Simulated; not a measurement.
# How long does r²SCAN take for KNbSe2?

The system is a crystal of composition KNbSe2. A relaxation of cell and atoms at the r²SCAN+rVV10 level (4 atoms, 6×6×6 k mesh) finished in 83 s, on 2 threads of an Arm Neoverse V2. Every run below took under five minutes.

Starting cell: 4 atoms, space group R3m, edges of 8.764 Å, angles of 26.9°, 30.30 Å³ per atom. Relaxation of cell and atoms, computed with an electronic-structure code. Further output: fields on a grid. Settings: plane waves to 500 eV with PAW; a 6×6×6 k mesh; no spin polarisation. r²SCAN+rVV10 took 83 s on 2 threads of an Arm Neoverse V2. Result: relaxed volume 30.64 Å³/atom, no gap.

Starting cell: 4 atoms, space group R3m, edges of 8.426 Å, angles of 24.9°, 23.30 Å³ per atom. Relaxation of cell and atoms, computed with an electronic-structure code. Settings: plane waves to 420 eV with PAW; a 12×12×12 k mesh; no spin polarisation. PBE took 2.9 min on 1 thread of an Intel Xeon Platinum 8488C (Sapphire Rapids). Result: relaxed volume 23.23 Å³/atom, gap 0.69 eV.

The r²SCAN+rVV10 run was launched with `dft run input.yaml --threads 2 --pin off --max-ram 2211MiB --backend cpu --events-out ev --progress --plain --runs-dir out`.

Times are wall-clock times, each measured once on a host shared with other jobs, which makes it rough. The program was a development build of December 2026, and later builds may differ in speed. Gaps are read on the k mesh, which can miss the band edges. The results hold for the settings shown, and need not be converged.
